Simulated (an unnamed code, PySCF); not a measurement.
# C6H7F2O: results and run times by method

C6H7F2O (SMILES FC(F)O[C+]1C=CCC1) has 16 atoms, and is taken here with a charge of +1 and with spin multiplicity 1. A run at the CCSD(T)/def2-SVP level (161 basis functions) finished in 64 s in the unnamed code, on 4 threads of an Arm Neoverse V2.

Neighbour distances: C–F 1.34 Å, C–O 1.31 to 1.39 Å, C–C 1.36 to 1.53 Å, C–H 1.08 to 1.10 Å. TDDFT calculations with polarisability, run with PySCF 2.14.0 (with in-house routines). Settings: def2-SVPD (245 functions); density fitting. Each one ran with 1 thread of an AMD EPYC 9R45 (Zen 5).
- PBE (3 singlets; Tamm–Dancoff): lowest singlet excitation 4.94 eV, HOMO–LUMO gap 3.80 eV
- PBE0 (6 singlets and 2 triplets; also fields on a grid): lowest singlet excitation 5.32 eV, HOMO–LUMO gap 5.81 eV

Another geometry was used too. Neighbour distances: C–F 1.33 Å, C–O 1.30 to 1.44 Å, C–C 1.37 to 1.54 Å, C–H 1.09 to 1.11 Å. Single points, run with the unnamed code. Hardware for each run: 4 threads of an Arm Neoverse V2.
- MP2 (def2-TZVPP, 377 functions; 9 frozen orbitals): 11 s; energy −506.63409 hartree, correlation energy −1.65787 hartree
- CCSD(T) (def2-SVP, 161 functions; 9 frozen orbitals): 64 s; energy −505.79648 hartree, correlation energy −1.41858 hartree

No ratio is drawn from the two times, since the runs differ in settings.

Another geometry was used too. Neighbour distances: C–F 1.32 to 1.33 Å, C–O 1.30 to 1.41 Å, C–C 1.36 to 1.53 Å, C–H 1.08 to 1.11 Å. Single point, run with the unnamed code. Settings: def2-SVP (161 functions); no search from other starts. r²SCAN-D4 took 2.0 s on 4 threads of an Arm Neoverse V2. Result: energy −506.83592 hartree.

The CCSD(T)/def2-SVP run was launched with `dft run input.yaml --threads 4 --pin off --max-ram 7830MiB --events-out events.jsonl --progress --plain --runs-dir runs`.

Each time is the wall time of a single run on a host shared with other jobs, which makes it rough. The times of the unnamed code are those of a development build of December 2026. Unless noted, its times include a search for a lower state from other starts. The results hold for the settings shown, and need not be converged.
